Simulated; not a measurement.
What PBE and CCSD(T) cost for C2H6LiO

C2H6LiO (SMILES COC.[Li+]) has 10 atoms, and is taken here with a charge of +1 and with spin multiplicity 1. A run at the CCSD(T)/def2-TZVPPD level (238 basis functions) finished in 18 s, on 4 threads of an AMD EPYC 9R45 (Zen 5).

Neighbour distances: C–O 1.39 Å, C–H 1.09 to 1.11 Å. No bond of normal length joins Li and C2H6O, which come within 2.45 Å. Single points, computed with an electronic-structure code. Each run used 4 threads of an AMD EPYC 9R45 (Zen 5).

Method     Basis                        Energy (hartree)  Correlation energy (hartree)  HOMO–LUMO gap (eV)  Wall time  Notes
BLYP-D4    def2-TZVPPD (238 functions)  −162.33713        –                             –                   0.70 s
PBE-D4     def2-TZVPPD (238 functions)  −162.17160        –                             –                   0.65 s
B97M-V     def2-TZVPPD (238 functions)  −162.38871        –                             –                   2.1 s
r²SCAN-D4  def2-TZVPPD (238 functions)  −162.29389        –                             –                   1.0 s
HF         STO-3G (26 functions)        −159.28353        –                             –                   0.05 s
B3LYP-D4   def2-TZVPPD (238 functions)  −162.40828        –                             –                   0.75 s
PBE0-D4    def2-TZVPPD (238 functions)  −162.18938        –                             6.33                0.70 s
ωB97M-V    def2-TZVPPD (238 functions)  −162.30092        –                             –                   2.1 s
B2PLYP     def2-TZVPPD (238 functions)  −162.25187        –                             –                   1.6 s      3 frozen orbitals
MP2        def2-QZVPPD (425 functions)  −162.05812        −0.67077                      –                   5.5 s      3 frozen orbitals
CCSD(T)    def2-TZVPPD (238 functions)  −162.06842        −0.68845                      –                   18 s       3 frozen orbitals

With matching settings and hardware, ωB97M-V/def2-TZVPPD took about as long as B97M-V/def2-TZVPPD, B2PLYP/def2-TZVPPD about 0.72 times as long and CCSD(T)/def2-TZVPPD about 8.1 times as long. A ratio under one can come from fewer iterations or a quieter host. No ratio to B97M-V/def2-TZVPPD is drawn for B3LYP-D4/def2-TZVPPD, PBE0-D4/def2-TZVPPD or MP2/def2-QZVPPD, because of different settings or a very short run.

The CCSD(T)/def2-TZVPPD run was launched with:
    dft run in.yaml --threads 4 --pin off --events-out ev --progress --plain --max-ram 9574MiB

Times are wall-clock times, each measured once on a host shared with other jobs, which makes it rough. The program was a development build of December 2026, and later builds may differ in speed. Unless noted, its times include a search for a lower state from other starts. Results belong to these settings; their convergence is not shown here.
